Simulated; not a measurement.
# What PBE and r²SCAN cost for Ba5Sb3

The system is a crystal of composition Ba5Sb3. A relaxation of cell and atoms at the r²SCAN level (16 atoms, 6×6×4 k mesh) needed 36 min, on 1 thread of an Arm Neoverse V1.

Starting cell: 16 atoms, space group P6_3/mcm, edges of 10.135, 10.135 and 7.895 Å, angles of 90°, 90° and 120°, 43.90 Å³ per atom. Relaxations of cell and atoms, run with an electronic-structure code. Settings: a 6×6×4 k mesh; no spin polarisation. Hardware for each run: 1 thread of an Arm Neoverse V1.
- PBE-D3(BJ) (plane waves to 420 eV with PAW): 11 min; relaxed volume 41.56 Å³/atom, no gap
- r²SCAN (plane waves to 500 eV with PAW): 36 min; relaxed volume 43.68 Å³/atom, no gap

No cost ratio is given, since the runs differ in settings.

The r²SCAN run was launched with `dft run input.yaml --threads 1 --pin off --max-ram 2560MiB --backend cpu --events-out ev --progress --plain --runs-dir out`.

Each time is the wall time of a single run on a host shared with other jobs, which makes it rough. The times of the program are those of a development build of December 2026. Results belong to these settings; their convergence is not shown here.
